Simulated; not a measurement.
# Timings for C3H12BNSi: r²SCAN, CCSD(T) and more

C3H12BNSi (SMILES CBN([SiH3])CC) has 18 atoms, and is taken here as neutral and with spin multiplicity 1. A run at the CCSD(T)/def2-SVP level (148 basis functions) needed 29 s, on 4 threads of an Arm Neoverse V1.

Neighbour distances include: Si–N 1.78 Å, C–N 1.48 Å, C–C 1.53 Å, B–N 1.41 Å. Single points, run with an electronic-structure code. Each run used 4 threads of an Arm Neoverse V1.
- MP2 (def2-TZVPP, 365 functions; 10 frozen orbitals): 10 s; energy −489.77384 hartree, correlation energy −0.97317 hartree
- CCSD(T) (def2-SVP, 148 functions; 10 frozen orbitals): 29 s; energy −489.38159 hartree, correlation energy −0.90189 hartree

No cost ratio is given, since the runs differ in settings.

Another geometry was used too. Neighbour distances include: Si–N 1.75 Å, C–N 1.46 Å, C–C 1.53 Å, B–N 1.40 Å. Single point, computed with an electronic-structure code. Settings: def2-SVP (148 functions); no search from other starts. r²SCAN-D4 took 1.9 s on 4 threads of an Arm Neoverse V1. Result: energy −490.29170 hartree.

The CCSD(T)/def2-SVP run was launched with `dft run input.yaml --threads 4 --pin off --max-ram 7830MiB --events-out events.jsonl --progress --plain --runs-dir runs`.

Each time is the wall time of a single run on a host shared with other jobs, which makes it rough. The program was a development build of December 2026, and later builds may differ in speed. Unless noted, its times include a search for a lower state from other starts. The results hold for the settings shown, and need not be converged.
